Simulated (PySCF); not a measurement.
# CH2HoO at 2 levels of theory: results, times and hardware

CH2HoO has 5 atoms, and is taken here with a charge of +3 and with spin multiplicity 1. A run at the TPSS level (71 basis functions) finished in 6.4 s in PySCF, on 2 threads of an Arm Neoverse N1, building on an earlier run.

Neighbour distances: Ho–O 2.05 Å, Ho–C 3.32 Å, C–O 1.27 Å, C–H 1.11 Å. Single points with forces, computed with PySCF 2.14.0. Settings: Ho lcecp-1-SVP with ECP56, O def2-SVP, C def2-SVP, H def2-SVP (71 functions); density fitting; 10 f electrons in the core, outside the multiplicity; started from an earlier run. Each run used 2 threads of an Arm Neoverse N1.

| Method | Energy (hartree) | HOMO–LUMO gap (eV) | Wall time |
| --- | --- | --- | --- |
| TPSS | −150.79619 | 3.72 | 6.4 s |
| HF | −149.82797 | 12.76 | 1.7 s |

No ratio is drawn from the two times, because of a start from an earlier run.

The TPSS run was launched with `OMP_NUM_THREADS=2 python run.py`.

Times are wall-clock times, each measured once on a shared host, where other jobs can slow it. The results hold for the settings shown, and need not be converged.
